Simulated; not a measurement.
# Timings for B3SiHBr: HF and r²SCAN

B3SiHBr (SMILES [Si]=B[B]BBr) has 6 atoms, and is taken here as neutral and with spin multiplicity 2. A run at the r²SCAN-D4/def2-SVP level (97 basis functions) finished in 6.6 s, on 2 threads of an Arm Neoverse V1. Every run below took under ten seconds.

Neighbour distances: B–Br 1.94 Å, B–Si 1.88 Å, B–B 1.49 to 1.58 Å, B–H 1.19 Å. Single points, computed with an electronic-structure code. Settings: unrestricted. Each run used 2 threads of an Arm Neoverse V1.

| Method | Basis | Energy (hartree) | Wall time | Notes |
| --- | --- | --- | --- | --- |
| r²SCAN-D4 | def2-SVP (97 functions) | −2938.10059 | 6.6 s | no search from other starts |
| HF | STO-3G (43 functions) | −2903.79060 | 5.1 s |  |

No ratio is drawn from the two times, since the runs differ in settings. ⟨S²⟩ of the unrestricted determinant reaches 1.60, against 0.75 for a pure spin state.

The r²SCAN-D4/def2-SVP run was launched with `dft run input.yaml --threads 2 --pin off --max-ram 4350MiB --events-out events.jsonl --progress --plain --runs-dir runs`.

Each time is the wall time of a single run on a host shared with other jobs, which makes it rough. The program was a development build of December 2026, and later builds may differ in speed. Unless noted, its times include a search for a lower state from other starts. Results belong to these settings; their convergence is not shown here.
